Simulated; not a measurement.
# GaH2 at 14 levels of theory: results, times and hardware

GaH2 has 3 atoms, and is taken here as neutral and with spin multiplicity 4, which need not be its ground state. A run at the CCSDT(Q)/aug-cc-pVDZ level (54 basis functions) finished in 12 s, on 1 thread of an Arm Neoverse V1.

Neighbour distances: Ga–H 1.59 Å. Single points, computed with an electronic-structure code. Settings: unrestricted.

| Method | Basis | Energy (hartree) | Correlation energy (hartree) | Wall time | Hardware | Notes |
| --- | --- | --- | --- | --- | --- | --- |
| PBE | aug-cc-pVDZ (54 functions) | −1925.49865 | – | 1.4 s | 1 thread, Arm Neoverse V1 |  |
| r²SCAN | aug-cc-pVDZ (54 functions) | −1925.78489 | – | 2.8 s | 1 thread, Arm Neoverse V1 |  |
| HF | aug-cc-pVDZ (54 functions) | −1924.17322 | – | 0.84 s | 1 thread, Arm Neoverse V1 |  |
| B3LYP | aug-cc-pVDZ (54 functions) | −1925.84511 | – | 1.9 s | 1 thread, Arm Neoverse V1 |  |
| HSE06 | aug-cc-pVDZ (54 functions) | −1925.53775 | – | 2.0 s | 1 thread, Arm Neoverse V1 |  |
| ωB97M-V | aug-cc-pVDZ (54 functions) | −1925.66978 | – | 7.0 s | 1 thread, Arm Neoverse V1 |  |
| B2PLYP | aug-cc-pVDZ (54 functions) | −1925.36743 | – | 1.9 s | 1 thread, Arm Neoverse V1 | 14 frozen orbitals |
| RPA@PBE | aug-cc-pVDZ (54 functions) | −1924.28774 | −0.13666 | 1.8 s | 1 thread, Arm Neoverse V1 | 14 frozen orbitals |
| CCSD(T) | aug-cc-pVDZ (54 functions) | −1924.24365 | −0.07043 | 2.8 s | 1 thread, Arm Neoverse V1 | 14 frozen orbitals |
| CCSD(T) | cc-pVQZ (128 functions) | −1924.32749 | −0.07962 | 3.0 s | 1 × NVIDIA H100 + 5 threads, AMD EPYC 7R13 (Zen 3) | 14 frozen orbitals; also forces |
| CCSDT | cc-pVDZ (37 functions) | −1924.23941 | −0.06743 | 4.8 s | 1 thread, Arm Neoverse V1 | 14 frozen orbitals; also forces |
| CCSDT(Q) | aug-cc-pVDZ (54 functions) | −1924.24445 | −0.07122 | 12 s | 1 thread, Arm Neoverse V1 | 14 frozen orbitals |

No ratio to PBE/aug-cc-pVDZ is drawn for the higher levels, because of different hardware or settings or searches for a lower state. CCSDT(Q)/aug-cc-pVDZ lies 0.80 millihartree below CCSD(T)/aug-cc-pVDZ.

Another geometry was used too. Neighbour distances: Ga–H 1.61 Å. Single points, computed with an electronic-structure code. Each run used 1 thread of an Arm Neoverse V1.

| Method | Basis | Energy (hartree) | Correlation energy (hartree) | Wall time | Notes |
| --- | --- | --- | --- | --- | --- |
| PBE | aug-cc-pVDZ (54 functions) | −1925.50014 | – | 1.4 s | unrestricted |
| MP2 | def2-SVP (42 functions) | −1924.14480 | −0.19625 | 1.6 s | 9 frozen orbitals; restricted open-shell |
| full CI | STO-3G (20 functions) | −1902.11223 | – | 2.5 s | 14 frozen orbitals; restricted open-shell; density fitting |

No ratio to PBE/aug-cc-pVDZ is drawn for MP2/def2-SVP or full CI/STO-3G, since the runs differ in settings.

Another geometry was used too. Neighbour distances: Ga–H 1.77 Å. Single points, run with an electronic-structure code. Each run used 1 thread of an Intel Xeon 6975P-C (Granite Rapids).

| Method | Basis | Energy (hartree) | Wall time | Notes |
| --- | --- | --- | --- | --- |
| PBE | aug-cc-pVTZ (105 functions) | −1925.59616 | 1.3 s | unrestricted |
| SC-NEVPT2(3,10) | 6-31G* (39 functions) | −1923.99519 | 3.2 s | frozen core; restricted open-shell |

No ratio is drawn from the two times, since the runs differ in settings.

The CCSDT(Q)/aug-cc-pVDZ run was launched with `dft run in.yaml --threads 1 --pin off --events-out ev --progress --plain --max-ram 2393MiB`.

Times are wall-clock times, each measured once on a shared host, where other jobs can slow it. The program was a development build of December 2026, and later builds may differ in speed. Unless noted, its times include a search for a lower state from other starts. The results hold for the settings shown, and need not be converged.
